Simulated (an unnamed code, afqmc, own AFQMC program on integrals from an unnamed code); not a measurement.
# What PBE and CCSD(T) cost for AlGeH2

AlGeH2 has 4 atoms, and is taken here with a charge of +1 and with spin multiplicity 3, which need not be its ground state. A run at the CCSD(T)/def2-QZVPP level (219 basis functions) took 9.5 s in the unnamed code, on one NVIDIA H100 GPU and 1 thread of an AMD EPYC 7R13 (Zen 3).

Neighbour distances: Al–Ge 2.43 Å, Ge–H 1.68 Å. Single points, run with the unnamed code.

| Method | Basis | Energy (hartree) | Correlation energy (hartree) | Wall time | Hardware | Notes |
| --- | --- | --- | --- | --- | --- | --- |
| PBE | cc-pVDZ (55 functions) | −2319.78058 | – | 1.8 s | 1 thread, AMD EPYC 7B13 (Zen 3) | unrestricted |
| revPBE | cc-pVDZ (55 functions) | −2320.02788 | – | 1.9 s | 1 thread, AMD EPYC 7B13 (Zen 3) | unrestricted |
| r²SCAN | cc-pVDZ (55 functions) | −2320.19162 | – | 4.2 s | 1 thread, AMD EPYC 7B13 (Zen 3) | unrestricted |
| HF | cc-pVDZ (55 functions) | −2318.07596 | – | 2.0 s | 1 thread, AMD EPYC 7B13 (Zen 3) | unrestricted |
| B3LYP | cc-pVDZ (55 functions) | −2320.29699 | – | 2.5 s | 1 thread, AMD EPYC 7B13 (Zen 3) | unrestricted |
| PBE0 | cc-pVDZ (55 functions) | −2319.85431 | – | 2.6 s | 1 thread, AMD EPYC 7B13 (Zen 3) | unrestricted |
| ωB97M-V | cc-pVDZ (55 functions) | −2320.08942 | – | 12 s | 1 thread, AMD EPYC 7B13 (Zen 3) | unrestricted |
| B2PLYP | cc-pVDZ (55 functions) | −2319.68746 | – | 3.4 s | 1 thread, AMD EPYC 7B13 (Zen 3) | 19 frozen orbitals; unrestricted |
| RPA@PBE | cc-pVDZ (55 functions) | −2318.30566 | −0.25824 | 2.4 s | 1 thread, AMD EPYC 7B13 (Zen 3) | 19 frozen orbitals; unrestricted |
| SC-NEVPT2(6,8) | 6-31G (46 functions) | −2317.80385 | – | 11 s | 1 thread, AMD EPYC 7B13 (Zen 3) | frozen core; restricted open-shell; also forces |
| CCSD(T) | cc-pVDZ (55 functions) | −2318.22642 | −0.15045 | 5.5 s | 1 thread, AMD EPYC 7B13 (Zen 3) | 19 frozen orbitals; unrestricted |
| CCSD(T) | def2-QZVPP (219 functions) | −2318.34614 | −0.18096 | 9.5 s | 1 × NVIDIA H100 + 1 thread, AMD EPYC 7R13 (Zen 3) | 19 frozen orbitals; unrestricted |
| CCSDT(Q) | cc-pVDZ (55 functions) | −2318.22841 | −0.15245 | 19 s | 1 thread, AMD EPYC 7B13 (Zen 3) | 19 frozen orbitals; unrestricted |

No ratio to PBE/cc-pVDZ is drawn for the higher levels, because of different hardware or settings or searches for a lower state. CCSDT(Q)/cc-pVDZ lies 1.99 millihartree below CCSD(T)/cc-pVDZ. The T1 diagnostic reaches 0.059, so coupled cluster is less dependable here than usual.

The geometry is the same as above. Single point, computed with afqmc (an in-house AFQMC program). Settings: cc-pVDZ (55 functions); unrestricted; 8 correlated electrons; integrals made beforehand. AFQMC/CISD (phaseless, with the CISD trial state; statistical error 0.34 millihartree) result: energy −2318.22758 hartree.

The CCSD(T)/def2-QZVPP run was launched with `dft run in.yaml --threads 1 --pin off --events-out ev --progress --plain --max-ram 24576MiB --backend cuda --devices 0, --max-vram 18GiB`.

Times are wall-clock times, each measured once on a host shared with other jobs, which makes it rough. Other jobs may have used the GPU too. The times of the unnamed code are those of a development build of December 2026. Unless noted, its times include a search for a lower state from other starts. The results hold for the settings shown, and need not be converged.
